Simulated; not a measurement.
# Al32SiH4O48: results and run times by method

The system is a slab of composition Al32SiH4O48. A run at the HSE06-D3(BJ) level (85 atoms, 1×1×1 k mesh) took 5.7 s, on one NVIDIA H100 GPU and 4 threads of an AMD EPYC 7R13 (Zen 3).

Cell: 85 atoms, edges of 9.518, 9.518 and 23.672 Å, angles of 90°, 90° and 120°. Single points, computed with an electronic-structure code. Settings: a 1×1×1 k mesh; no spin polarisation. Hardware for each run: one NVIDIA H100 GPU and 4 threads of an AMD EPYC 7R13 (Zen 3).

| Method | Basis | Gap (eV) | Largest force (eV/Å) | Wall time | Notes |
| --- | --- | --- | --- | --- | --- |
| PBE | PAW, 420 eV | 0.49 | 6.447 | 1.5 s | also forces |
| revPBE-D3(BJ) | PAW, 420 eV | 0.48 | 6.518 | 1.5 s | also forces |
| r²SCAN | PAW, 500 eV | 0.80 | 7.252 | 2.9 s | also forces |
| HSE06-D3(BJ) | PAW, 420 eV | 1.62 | – | 5.7 s |  |

No ratio to PBE is drawn for r²SCAN or HSE06-D3(BJ), since the runs differ in settings. The gap is 1.13 eV wider with HSE06-D3(BJ) than with PBE. The forces show that the atoms are well away from equilibrium.

Each time is the wall time of a single run on a shared host, where other jobs can slow it. Other jobs may have used the GPU too. The times of the program are those of a development build of December 2026. Gaps lie between the cell's highest filled and lowest empty level on the k mesh. The 1×1×1 mesh is coarse, and a denser one would cost more. The results hold for the settings shown, and need not be converged.
